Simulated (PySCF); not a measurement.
# What CAM-B3LYP and PBE0 cost for C6H4F3NS

C6H4F3NS (SMILES FC(F)(F)Sc1cccnc1) has 15 atoms, and is taken here as neutral and with spin multiplicity 1. An NMR calculation at the PBE0/pcSseg-1 level (214 basis functions) finished in 37 s in PySCF, on 1 thread of an Arm Neoverse V1. Every run below took under five minutes.

Neighbour distances include: C–S 1.78 to 1.82 Å, C–F 1.33 Å, C–N 1.33 Å, C–C 1.39 to 1.40 Å. NMR calculations, run with PySCF 2.14.0 (with in-house routines). Settings: density fitting.

| Method | Basis | Mean C shielding (ppm) | Mean H shielding (ppm) | HOMO–LUMO gap (eV) | Wall time | Hardware | Notes |
| --- | --- | --- | --- | --- | --- | --- | --- |
| CAM-B3LYP | pcSseg-2 (459 functions) | 29.7 | 22.88 | 8.60 | 2.4 min | 2 threads, Intel Xeon Platinum 8259CL (Cascade Lake) |  |
| PBE0 | pcSseg-1 (214 functions) | 38.5 | 22.62 | 6.29 | 37 s | 1 thread, Arm Neoverse V1 | continuum solvent, dimethylsulfoxide |

No ratio is drawn from the two times, since the runs differ in hardware and settings.

Times are wall-clock times, each measured once on a host shared with other jobs, which makes it rough. The results hold for the settings shown, and need not be converged.
